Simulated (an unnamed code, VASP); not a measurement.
# The cost of calculations on Al3BSb4

The system is a crystal of composition Al3BSb4. A run at the HSE06 level (8 atoms, 4×4×4 k mesh) needed 3.1 min in the unnamed code, on 4 threads of an Arm Neoverse V2.

Cell: 8 atoms, space group I-42m, edges of 7.267 Å, angles of 131.6°, 131.6° and 70.9°, 26.31 Å³ per atom. Single points with forces, stress and bands on a path, computed with the unnamed code. Settings: no spin polarisation. Each run used 4 threads of an Arm Neoverse V2.
- PBE (plane waves to 420 eV with PAW; 6×6×6 mesh; also fields on a grid): 16 s; gap 0.73 eV, pressure 1.1 GPa, largest force 0.088 eV/Å
- r²SCAN (plane waves to 500 eV with PAW; 6×6×6 mesh): 15 s; gap 0.98 eV, pressure 0.0 GPa, largest force 0.001 eV/Å
- HSE06 (plane waves to 420 eV with PAW; 4×4×4 mesh): 3.1 min; gap 1.31 eV, pressure −0.5 GPa, largest force 0.086 eV/Å
- PBE0 (plane waves to 420 eV with PAW; 4×4×4 mesh): 3.1 min; gap 1.92 eV, pressure −0.6 GPa, largest force 0.082 eV/Å

No ratio to PBE is drawn for r²SCAN, HSE06 or PBE0, since the runs differ in settings.

Starting cell: 8 atoms, space group I-42m, edges of 7.313 Å, angles of 131.5°, 131.5° and 70.9°, 26.82 Å³ per atom. Relaxation of cell and atoms, run with VASP 6.6.1. Settings: plane waves to 550 eV with PAW (Al, B, Sb); a 6×6×6 k mesh; no spin polarisation. r²SCAN result: relaxed volume 26.40 Å³/atom, gap 0.96 eV.

The HSE06 run was launched with `dft run input.yaml --threads 4 --pin off --max-ram 6451MiB --backend cpu --events-out ev --progress --plain --runs-dir out`.

Each time is the wall time of a single run on a shared host, where other jobs can slow it. The unnamed code was a development build of December 2026, and later builds may differ in speed. Gaps are read on the k mesh, which can miss the band edges. The results hold for the settings shown, and need not be converged.
